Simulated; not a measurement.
# Timings for CH9NOSi3: r²SCAN, CCSD(T) and more

CH9NOSi3 (SMILES [SiH3]N1[SiH2]CO[SiH2]1) has 15 atoms, and is taken here as neutral and with spin multiplicity 1. A run at the CCSD(T)/def2-SVP level (141 basis functions) needed 18 s, on 4 threads of an Arm Neoverse V1. Every run below took under a minute.

Neighbour distances include: Si–O 1.67 Å, Si–N 1.75 to 1.76 Å, Si–C 1.92 Å, C–O 1.42 Å. Single points, run with an electronic-structure code. Hardware for each run: 4 threads of an Arm Neoverse V1.
- MP2 (def2-TZVPP, 345 functions; 18 frozen orbitals): 9.0 s; energy −1040.41338 hartree, correlation energy −0.97450 hartree
- CCSD(T) (def2-SVP, 141 functions; 18 frozen orbitals): 18 s; energy −1039.78535 hartree, correlation energy −0.86964 hartree

No cost ratio is given, since the runs differ in settings.

Another geometry was used too. Neighbour distances include: Si–O 1.62 Å, Si–N 1.73 to 1.75 Å, Si–C 1.91 Å, C–O 1.42 Å. Single point, computed with an electronic-structure code. Settings: def2-SVP (141 functions); no search from other starts. r²SCAN-D4 took 2.3 s on 4 threads of an Arm Neoverse V1. Result: energy −1041.48071 hartree.

The CCSD(T)/def2-SVP run was launched with `dft run input.yaml --threads 4 --pin off --max-ram 7830MiB --events-out events.jsonl --progress --plain --runs-dir runs`.

Each time is the wall time of a single run on a host shared with other jobs, which makes it rough. The times of the program are those of a development build of December 2026. Unless noted, its times include a search for a lower state from other starts. Results belong to these settings; their convergence is not shown here.
